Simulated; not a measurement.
# What PBE and CCSD(T) cost for Al2H4S

Al2H4S has 7 atoms, and is taken here as neutral and with spin multiplicity 1. A run at the CCSD(T)/def2-TZVPP level (182 basis functions) needed 22 s, on 2 threads of an Arm Neoverse V2. Every run below took under a minute.

Neighbour distances: Al–S 2.41 Å, Al–Al 2.74 Å, S–H 1.35 to 1.36 Å, Al–H 1.60 to 1.62 Å. Single points, computed with an electronic-structure code. Settings: def2-TZVPP (182 functions). Each one ran with 2 threads of an Arm Neoverse V2.
- PBE-D4: 2.1 s; energy −884.97357 hartree
- r²SCAN-D4: 4.1 s; energy −885.32747 hartree
- B3LYP-D4: 2.2 s; energy −885.49291 hartree
- PBE0-D4: 2.5 s; energy −885.04925 hartree, HOMO–LUMO gap 2.90 eV
- ωB97M-V: 9.0 s; energy −885.34387 hartree
- CCSD(T) (15 frozen orbitals): 22 s; energy −884.06021 hartree, correlation energy −0.41502 hartree

At the same numerical settings on the same kind of machine, r²SCAN-D4 took about 1.9 times as long as PBE-D4, ωB97M-V about 4.2 times and CCSD(T) about 10 times.

The CCSD(T) run was launched with `dft run in.yaml --threads 2 --pin off --events-out ev --progress --plain --max-ram 4352MiB`.

Times are wall-clock times, each measured once on a host shared with other jobs, which makes it rough. The times of the program are those of a development build of December 2026. Unless noted, its times include a search for a lower state from other starts. Results belong to these settings; their convergence is not shown here.
